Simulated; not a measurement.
# Timings for YAl2Ge2: PBE and r²SCAN

The system is a crystal of composition YAl2Ge2. A run at the r²SCAN level (5 atoms, 12×12×12 k mesh) needed 23 s, on 1 thread of an AMD EPYC 9R45 (Zen 5). Every run below took under a minute.

Starting cell: 5 atoms, space group I4/mmm, edges of 6.762 Å, angles of 145.4°, 145.4° and 49.7°, 19.80 Å³ per atom. Relaxation of cell and atoms, run with an electronic-structure code. Settings: plane waves to 420 eV with PAW; a 12×12×12 k mesh; no spin polarisation. PBE took 45 s on 1 thread of an AMD EPYC 9R45 (Zen 5). Result: relaxed volume 19.73 Å³/atom, no gap.

Another cell: 5 atoms, space group I4/mmm, edges of 6.791 Å, angles of 145.8°, 145.8° and 49.2°, 19.73 Å³ per atom. Single point with forces and stress, computed with an electronic-structure code. Settings: plane waves to 500 eV with PAW; a 12×12×12 k mesh; no spin polarisation. r²SCAN took 23 s on 1 thread of an AMD EPYC 9R45 (Zen 5). Result: no gap, pressure −1.8 GPa, largest force 0.206 eV/Å.

The r²SCAN run was launched with `dft run input.yaml --threads 1 --pin off --max-ram 2560MiB --backend cpu --events-out ev --progress --plain --runs-dir out`.

Times are wall-clock times, each measured once on a shared host, where other jobs can slow it. The times of the program are those of a development build of December 2026. The results hold for the settings shown, and need not be converged.
